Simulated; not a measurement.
# What PBE and CCSD(T) cost for Te4

Te4 has 4 atoms, and is taken here with a charge of −2 and with spin multiplicity 1. A run at the CCSD(T)/def2-SVPD level (140 basis functions) needed 74 s, on 4 threads of an Arm Neoverse V1, building on an earlier run.

Neighbour distances: Te–Te 2.79 to 2.83 Å. Single points, computed with an electronic-structure code. Settings: no search from other starts. Each one ran with 4 threads of an Arm Neoverse V1.

| Method | Basis | Energy (hartree) | Correlation energy (hartree) | HOMO–LUMO gap (eV) | Wall time | Notes |
| --- | --- | --- | --- | --- | --- | --- |
| PBE-D4 | def2-SVPD (140 functions) | −1072.20615 | – | 0.82 | 2.0 s | core potential; started from an earlier run |
| r²SCAN-D4 | def2-TZVPD (236 functions) | −1072.67306 | – | 1.08 | 9.0 s | core potential; started from an earlier run; also forces |
| HF | STO-3G (108 functions) | −26188.40867 | – | 8.83 | 1.7 s |  |
| HSE06-D4 | def2-TZVPD (236 functions) | −1072.29602 | – | 1.53 | 7.0 s | core potential; started from an earlier run |
| PBE0-D4 | def2-SVPD (140 functions) | −1072.26627 | – | 2.18 | 3.6 s | core potential; started from an earlier run |
| ωB97M-V | def2-TZVPD (236 functions) | −1072.12853 | – | 4.80 | 22 s | core potential; started from an earlier run |
| PBE-QIDH | def2-TZVPD (236 functions) | −1071.63492 | – | – | 13 s | 16 frozen orbitals; core potential; started from an earlier run |
| RPA@PBE | def2-SVPD (140 functions) | −1068.81610 | −0.79678 | – | 6.0 s | 16 frozen orbitals; core potential; started from an earlier run |
| CCSD(T) | def2-SVPD (140 functions) | −1068.63199 | −0.55162 | – | 74 s | 16 frozen orbitals; core potential; started from an earlier run |

No ratio to PBE-D4/def2-SVPD is drawn for the higher levels, because of different settings or a start from an earlier run. The highest filled level lies above zero in at least one run, where the extra charge is then held only by the finite basis.

The CCSD(T)/def2-SVPD run was launched with `dft run in.yaml --threads 4 --pin off --events-out ev --progress --plain --max-ram 3916MiB`.

Times are wall-clock times, each measured once on a host shared with other jobs, which makes it rough. The program was a development build of December 2026, and later builds may differ in speed. Results belong to these settings; their convergence is not shown here.
